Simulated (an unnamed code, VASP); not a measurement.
# The cost of calculations on RePt3

The system is a crystal of composition RePt3. A run at the r²SCAN level (4 atoms, 8×8×8 k mesh) finished in 6.4 min in VASP, with 1 MPI rank on an AMD EPYC (Zen 5).

Starting cell: 4 atoms, space group Pm-3m, edges of 3.950 Å, angles of 90°, 15.40 Å³ per atom. Relaxation of cell and atoms, computed with the unnamed code. Further output: fields on a grid. Settings: plane waves to 420 eV with PAW; a 12×12×12 k mesh; no spin polarisation; PBE. Result: relaxed volume 15.37 Å³/atom, no gap.

Another cell: 4 atoms, space group Pm-3m, edges of 4.501 Å, angles of 90°, 22.79 Å³ per atom. Single point, computed with VASP 6.6.1. Settings: plane waves to 660 eV with PAW (Pt, Re); an 8×8×8 k mesh; no spin polarisation. r²SCAN took 6.4 min with 1 MPI rank on an AMD EPYC (Zen 5). Result: no gap, pressure 32.0 GPa.

The time of r²SCAN includes a first step with PBE, which took 88 s.

Each step of the r²SCAN run was launched with `mpirun -np 1 vasp_std > vasp.out`.

Each time is the wall time of a single run on a host shared with other jobs, which makes it rough. The results hold for the settings shown, and need not be converged.
